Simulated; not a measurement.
# Timings for B2H3SeF: r²SCAN, CCSD(T) and more

B2H3SeF (SMILES B[Se]BF) has 7 atoms, and is taken here as neutral and with spin multiplicity 1. A run at the CCSD(T)/def2-TZVP level (159 basis functions) took 47 s, on 2 threads of an Arm Neoverse V1. Every run below took under a minute.

Neighbour distances: B–Se 1.92 to 1.96 Å, B–F 1.32 Å, B–H 1.20 to 1.21 Å. Single points, run with an electronic-structure code. Each one ran with 2 threads of an Arm Neoverse V1.

| Method | Basis | Energy (hartree) | Correlation energy (hartree) | HOMO–LUMO gap (eV) | Dipole (D) | Wall time | Notes |
| --- | --- | --- | --- | --- | --- | --- | --- |
| PBE0 | def2-TZVPD (198 functions) | −2552.57796 | – | 6.33 | 0.67 | 5.4 s | also forces |
| CCSD(T) | def2-TZVP (159 functions) | −2551.30420 | −0.76440 | – | – | 47 s | 12 frozen orbitals |

No ratio is drawn from the two times, since the runs differ in settings.

Another geometry was used too. Neighbour distances: B–Se 1.90 to 1.93 Å, B–F 1.31 Å, B–H 1.17 Å. Single point, computed with an electronic-structure code. Settings: def2-SVP (89 functions); no search from other starts. r²SCAN-D4 took 1.5 s on 2 threads of an Arm Neoverse V1. Result: energy −2552.47195 hartree.

The CCSD(T)/def2-TZVP run was launched with `dft run input.yaml --threads 2 --pin off --max-ram 4350MiB --events-out events.jsonl --progress --plain --runs-dir runs`.

Times are wall-clock times, each measured once on a shared host, where other jobs can slow it. The program was a development build of December 2026, and later builds may differ in speed. Unless noted, its times include a search for a lower state from other starts. Results belong to these settings; their convergence is not shown here.
